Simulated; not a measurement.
# The cost of calculations on Ag2CdSiS4

The system is a crystal of composition Ag2CdSiS4. A run at the r²SCAN level (8 atoms, 6×6×6 k mesh) finished in 26 s, on 2 threads of an Arm Neoverse V2.

Cell: 8 atoms, space group I-42m, edges of 6.992 Å, angles of 133.2°, 133.2° and 68.3°, 22.28 Å³ per atom. Single points with forces and stress, computed with an electronic-structure code. Settings: a 6×6×6 k mesh; no spin polarisation. Each run used 2 threads of an Arm Neoverse V2.

| Method | Basis | Gap (eV) | Pressure (GPa) | Largest force (eV/Å) | Wall time | Notes |
| --- | --- | --- | --- | --- | --- | --- |
| PBE | PAW, 420 eV | 0.99 | 1.6 | 0.193 | 15 s | also bands on a path |
| r²SCAN | PAW, 500 eV | 1.41 | 0.0 | 0.000 | 26 s |  |

No cost ratio is given, since the runs differ in settings.

Starting cell: 8 atoms, space group I-42m, edges of 6.878 Å, angles of 132.7°, 132.7° and 69.1°, 21.55 Å³ per atom. Relaxation of cell and atoms, computed with an electronic-structure code. Settings: plane waves to 500 eV with PAW; a 6×6×6 k mesh; no spin polarisation. r²SCAN+rVV10 took 82 s on 4 threads of an Arm Neoverse V1. Result: relaxed volume 21.94 Å³/atom, gap 1.40 eV.

The r²SCAN run was launched with `dft run input.yaml --threads 2 --pin off --max-ram 3686MiB --backend cpu --events-out ev --progress --plain --runs-dir out`.

Each time is the wall time of a single run on a shared host, where other jobs can slow it. The program was a development build of December 2026, and later builds may differ in speed. Gaps are read on the k mesh, which can miss the band edges. Results belong to these settings; their convergence is not shown here.
